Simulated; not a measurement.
What PBE and HSE06 cost for SnSi15C16

The system is a supercell of composition SnSi15C16 with a charge of +1 per cell. A run at the HSE06 level (32 atoms, 1×1×1 shifted k mesh) took 95 s, on one NVIDIA H100 GPU and 2 threads of an AMD EPYC 7R13 (Zen 3), building on an earlier run. Every run below took under five minutes.

Cell: 32 atoms, edges of 6.188, 6.188 and 10.129 Å, angles of 90°, 90° and 120°, 10.50 Å³ per atom. Single points with forces, run with an electronic-structure code. Settings: a 1×1×1 shifted k mesh; spin-polarised; total moment held. Each run used one NVIDIA H100 GPU and 2 threads of an AMD EPYC 7R13 (Zen 3).

Method  Basis        Gap (eV)  Largest force (eV/Å)  Net moment (μB)  Wall time  Notes
LDA     PAW, 420 eV  0.13      0.155                 1.00             14 s
PBE     PAW, 550 eV  0.16      0.013                 1.00             28 s
r²SCAN  PAW, 500 eV  0.26      0.101                 1.00             24 s
HSE06   PAW, 420 eV  –         0.199                 –                95 s       started from an earlier run; also populations, field gradients and analysis of states

No ratio to PBE is drawn for r²SCAN or HSE06, since the runs differ in settings. At one k point in this cell, the results of HSE06 may be off.

Each time is the wall time of a single run on a host shared with other jobs, which makes it rough. Other jobs may have used the GPU too. The program was a development build of December 2026, and later builds may differ in speed. With spin, its times can include a search for a lower state. Gaps lie between the cell's highest filled and lowest empty level on the k mesh. The 1×1×1 mesh is coarse, and a denser one would cost more. The results hold for the settings shown, and need not be converged.
